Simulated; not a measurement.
Timings for Rb2TlSbI6: PBE and r²SCAN

The system is a crystal of composition Rb2TlSbI6. A run at the r²SCAN level (10 atoms, 4×4×4 k mesh) needed 84 s, on 2 threads of an Arm Neoverse N1. Every run below took under five minutes.

Cell: 10 atoms, space group Fm-3m, edges of 8.954 Å, angles of 60°, 50.77 Å³ per atom. Single points with forces, stress, Bader charges and fields on a grid, computed with an electronic-structure code. Settings: plane waves to 500 eV with PAW; a 4×4×4 k mesh; no spin polarisation. Hardware for each run: 2 threads of an Arm Neoverse N1.

Method  Gap (eV)  Pressure (GPa)  Largest force (eV/Å)  Wall time
PBE     0.90      0.0             0.011                 71 s
r²SCAN  1.08      −0.4            0.042                 84 s

No ratio is drawn from the two times, since the runs differ in settings. From PBE to r²SCAN the gap goes from 0.90 to 1.08 eV.

The r²SCAN run was launched with:
    dft run input.yaml --threads 2 --pin off --max-ram 4096MiB --backend cpu --events-out ev --progress --plain --runs-dir out

Each time is the wall time of a single run on a host shared with other jobs, which makes it rough. The program was a development build of December 2026, and later builds may differ in speed. Gaps are read on the k mesh, which can miss the band edges. Results belong to these settings; their convergence is not shown here.
